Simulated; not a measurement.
Timings for C2H6IIn: BLYP, CCSD(T) and more

C2H6IIn (SMILES [CH3][In]([CH3])[I]) has 10 atoms, and is taken here as neutral and with spin multiplicity 1. A run at the CCSD(T)/def2-TZVPP level (246 basis functions) needed 3.9 min, on 4 threads of an AMD EPYC 7B13 (Zen 3). Every run below took under five minutes.

Neighbour distances: In–I 2.71 Å, In–C 2.14 Å, C–H 1.09 Å. Single points, run with an electronic-structure code. Settings: core potential. Hardware for each run: 4 threads of an AMD EPYC 7B13 (Zen 3).

Method     Basis                       Energy (hartree)  Correlation energy (hartree)  HOMO–LUMO gap (eV)  Dipole (D)  Wall time  Notes
BLYP-D4    def2-TZVPP (246 functions)  −567.61561        –                             3.63                –           1.9 s
revPBE-D4  def2-TZVPP (246 functions)  −567.83740        –                             3.83                –           1.8 s
B97M-V     def2-TZVPP (246 functions)  −567.73950        –                             4.07                –           7.5 s
r²SCAN-D4  def2-TZVPP (246 functions)  −567.89208        –                             4.26                3.56        3.8 s      also forces
HSE06-D4   def2-TZVPP (246 functions)  −567.66468        –                             4.82                –           3.2 s
PBE0-D4    def2-TZVPP (246 functions)  −567.67311        –                             5.56                –           2.9 s
ωB97X-V    def2-TZVPP (246 functions)  −567.69839        –                             9.52                –           7.0 s
PBE-QIDH   def2-TZVPP (246 functions)  −567.30162        –                             –                   –           6.0 s      10 frozen orbitals
MP2        def2-QZVPP (458 functions)  −566.72304        −1.52778                      –                   –           17 s       10 frozen orbitals
RPA@PBE    def2-TZVPP (246 functions)  −566.77357        −1.63419                      –                   –           6.5 s      10 frozen orbitals
CCSD(T)    def2-TZVPP (246 functions)  −566.35970        −1.17071                      –                   –           3.9 min    10 frozen orbitals

On like hardware and at like settings, PBE-QIDH/def2-TZVPP took about 3.2 times as long as BLYP-D4/def2-TZVPP, RPA@PBE/def2-TZVPP about 3.4 times and CCSD(T)/def2-TZVPP about 120 times. No ratio to BLYP-D4/def2-TZVPP is drawn for r²SCAN-D4/def2-TZVPP or MP2/def2-QZVPP, since the runs differ in settings.

The CCSD(T)/def2-TZVPP run was launched with:
    dft run in.yaml --threads 4 --pin off --events-out ev --progress --plain --max-ram 10444MiB

Times are wall-clock times, each measured once on a shared host, where other jobs can slow it. The times of the program are those of a development build of December 2026. Unless noted, its times include a search for a lower state from other starts. Results belong to these settings; their convergence is not shown here.
